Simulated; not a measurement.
Timings for C3H12AlBO3: PBE, CCSD(T) and more

C3H12AlBO3 has 20 atoms, and is taken here as neutral and with spin multiplicity 1. A run at the CCSD(T)/def2-TZVPP level needed 14 s, on one NVIDIA H100 GPU and 4 threads of an AMD EPYC 7R13 (Zen 3). Every run below took under a minute.

Neighbour distances include: Al–O 1.70 to 1.79 Å, Al–C 2.15 Å, Al–B 2.46 Å, B–O 1.61 Å. Single points, computed with an electronic-structure code. Settings: def2-TZVPP.

Method     Energy (hartree)  Dipole (D)  Wall time  Hardware                                            Notes
LDA        −610.77490        1.54        2.1 s      8 threads, Intel Xeon 6975P-C (Granite Rapids)      also forces
PBE-D4     −614.28884        1.47        2.5 s      8 threads, Intel Xeon 6975P-C (Granite Rapids)      also forces
B97M-V     −614.76186        1.49        6.7 s      8 threads, Intel Xeon 6975P-C (Granite Rapids)      also forces
r²SCAN-D4  −614.65374        1.53        3.9 s      8 threads, Intel Xeon 6975P-C (Granite Rapids)      also forces
B3LYP-D4   −614.93491        1.56        5.1 s      8 threads, Intel Xeon 6975P-C (Granite Rapids)      also forces
PBE0-D4    −614.34400        1.56        4.8 s      8 threads, Intel Xeon 6975P-C (Granite Rapids)      also forces
ωB97M-V    −614.70600        1.58        9.8 s      8 threads, Intel Xeon 6975P-C (Granite Rapids)      also forces
PBE-QIDH   −614.20266        –           6.5 s      8 threads, Intel Xeon 6975P-C (Granite Rapids)
MP2        −613.61967        –           4.9 s      8 threads, Intel Xeon 6975P-C (Granite Rapids)
CCSD(T)    −613.72949        –           14 s       1 × NVIDIA H100 + 4 threads, AMD EPYC 7R13 (Zen 3)

At the same numerical settings on the same kind of machine, r²SCAN-D4 took about 1.6 times as long as PBE-D4, and ωB97M-V about 3.9 times. No ratio to PBE-D4 is drawn for PBE-QIDH, MP2 or CCSD(T), since the runs differ in hardware or settings.

The MP2 run was launched with:
    dft run input.yaml --threads 8 --pin off --max-ram 18432MiB --backend cpu --events-out ev --progress --plain --runs-dir out

Each time is the wall time of a single run on a shared host, where other jobs can slow it. Other jobs may have used the GPU too. The program was a development build of December 2026, and later builds may differ in speed. Unless noted, its times include a search for a lower state from other starts. The results hold for the settings shown, and need not be converged.
